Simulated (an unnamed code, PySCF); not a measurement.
# C4H9NS: results and run times by method

C4H9NS (SMILES CC(=S)N(C)C) has 15 atoms, and is taken here as neutral and with spin multiplicity 1. A run at the CCSD(T)/def2-SVP level (133 basis functions) finished in 29 s in the unnamed code, on 4 threads of an Arm Neoverse N1.

Neighbour distances: C–S 1.65 Å, C–N 1.34 to 1.44 Å, C–C 1.50 Å, C–H 1.09 Å. NMR calculations, run with PySCF 2.14.0 (with in-house routines). Settings: density fitting. Hardware for each run: 1 thread of an Arm Neoverse V1.

| Method | Basis | Mean C shielding (ppm) | Mean H shielding (ppm) | HOMO–LUMO gap (eV) | Notes |
| --- | --- | --- | --- | --- | --- |
| LDA | pcseg-1 (133 functions) | 114.3 | 28.07 | 3.09 |  |
| OLYP | cc-pVDZ (133 functions) | 120.1 | 28.50 | 3.40 | continuum solvent, acetone |
| PBE0 | pcSseg-1 (154 functions) | 105.9 | 28.52 | 5.21 | also field gradients |

No ratio to LDA/pcseg-1 is drawn for PBE0/pcSseg-1, since the runs differ in settings.

Another geometry was used too. Neighbour distances: C–S 1.67 Å, C–N 1.36 to 1.46 Å, C–C 1.52 Å, C–H 1.09 to 1.11 Å. Single points, run with the unnamed code. Hardware for each run: 4 threads of an Arm Neoverse N1.

| Method | Basis | Energy (hartree) | Correlation energy (hartree) | Wall time | Notes |
| --- | --- | --- | --- | --- | --- |
| MP2 | def2-TZVPP (323 functions) | −609.83864 | −1.07242 | 12 s | 10 frozen orbitals |
| CCSD(T) | def2-SVP (133 functions) | −609.35814 | −0.96112 | 29 s | 10 frozen orbitals |

No cost ratio is given, since the runs differ in settings.

Neighbour distances: C–S 1.65 Å, C–N 1.34 to 1.44 Å, C–C 1.50 Å, C–H 1.09 Å. Single point, run with the unnamed code. Settings: def2-SVP (133 functions); no search from other starts. r²SCAN-D4 took 2.9 s on 4 threads of an Arm Neoverse N1. Result: energy −610.34718 hartree.

The CCSD(T)/def2-SVP run was launched with `dft run input.yaml --threads 4 --pin off --max-ram 7830MiB --events-out events.jsonl --progress --plain --runs-dir runs`.

Each time is the wall time of a single run on a shared host, where other jobs can slow it. The unnamed code was a development build of December 2026, and later builds may differ in speed. Unless noted, its times include a search for a lower state from other starts. The results hold for the settings shown, and need not be converged.
